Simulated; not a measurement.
# SnGeNH5O at 2 levels of theory: results, times and hardware

SnGeNH5O has 9 atoms, and is taken here as neutral and with spin multiplicity 1. A run at the r²SCAN-D4/def2-SVP level (111 basis functions) finished in 1.8 s, on 2 threads of an Intel Xeon Platinum 8375C (Ice Lake). Every run below took under ten seconds.

Neighbour distances include: Sn–O 1.99 Å, Ge–O 1.74 Å, Ge–N 1.81 Å, Sn–H 1.93 Å. Single points, run with an electronic-structure code. Each run used 2 threads of an Intel Xeon Platinum 8375C (Ice Lake).
- r²SCAN-D4 (def2-SVP, 111 functions; no search from other starts; core potential): 1.8 s; energy −2423.94371 hartree, HOMO–LUMO gap 2.52 eV
- HF (STO-3G, 60 functions): 0.89 s; energy −8145.51925 hartree

No cost ratio is given, since the runs differ in settings.

The r²SCAN-D4/def2-SVP run was launched with `dft run input.yaml --threads 2 --pin off --max-ram 4350MiB --events-out events.jsonl --progress --plain --runs-dir runs`.

Times are wall-clock times, each measured once on a host shared with other jobs, which makes it rough. The times of the program are those of a development build of December 2026. Unless noted, its times include a search for a lower state from other starts. Results belong to these settings; their convergence is not shown here.
